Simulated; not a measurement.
# How long does r²SCAN take for C5H5BrNP?

C5H5BrNP (SMILES Cc1cncpc1Br) has 13 atoms, and is taken here as neutral and with spin multiplicity 1. A run at the r²SCAN-D4/def2-SVP level (159 basis functions) needed 2.6 s, on 4 threads of an Arm Neoverse V2.

Neighbour distances include: C–Br 1.92 Å, C–P 1.74 to 1.75 Å, C–N 1.31 to 1.32 Å, C–C 1.39 to 1.49 Å. Single points, run with an electronic-structure code. Hardware for each run: 4 threads of an Arm Neoverse V2.
- r²SCAN-D4 (def2-SVP, 159 functions; no search from other starts): 2.6 s; energy −3163.01013 hartree
- HF (STO-3G, 62 functions): 0.32 s; energy −3125.22586 hartree

No ratio is drawn from the two times, since the runs differ in settings.

The r²SCAN-D4/def2-SVP run was launched with `dft run input.yaml --threads 4 --pin off --max-ram 7830MiB --events-out events.jsonl --progress --plain --runs-dir runs`.

Each time is the wall time of a single run on a shared host, where other jobs can slow it. The program was a development build of December 2026, and later builds may differ in speed. Unless noted, its times include a search for a lower state from other starts. Results belong to these settings; their convergence is not shown here.
